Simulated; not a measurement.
# What PBE and r²SCAN cost for BaP2

The system is a crystal of composition BaP2. A run at the r²SCAN level (6 atoms, 4×4×4 k mesh) needed 9.3 s, on 1 thread of an Intel Xeon 6975P-C (Granite Rapids). Every run below took under five minutes.

Cell: 6 atoms, space group Pnnm, edges of 6.248, 6.438 and 4.205 Å, angles of 90°, 28.19 Å³ per atom. Single points with forces and stress, run with an electronic-structure code. Settings: a 4×4×4 k mesh; no spin polarisation.
- PBE (plane waves to 420 eV with PAW): 14 s on 1 thread of an Intel Xeon Platinum 8259CL (Cascade Lake); no gap, pressure 10.8 GPa, largest force 0.332 eV/Å
- r²SCAN (plane waves to 500 eV with PAW): 9.3 s on 1 thread of an Intel Xeon 6975P-C (Granite Rapids); no gap, pressure 11.2 GPa, largest force 0.329 eV/Å

No cost ratio is given, since the runs differ in hardware and settings.

The starting cell is the same as above. Relaxation of cell and atoms, run with an electronic-structure code. Settings: plane waves to 500 eV with PAW; a 4×4×4 k mesh; no spin polarisation. r²SCAN took 2.6 min on 1 thread of an Intel Xeon 6975P-C (Granite Rapids). Result: relaxed volume 33.08 Å³/atom, no gap.

The r²SCAN (single point) run was launched with `dft run input.yaml --threads 1 --pin off --max-ram 3072MiB --backend cpu --events-out ev --progress --plain --runs-dir out`.

Each time is the wall time of a single run on a host shared with other jobs, which makes it rough. The program was a development build of December 2026, and later builds may differ in speed. Results belong to these settings; their convergence is not shown here.
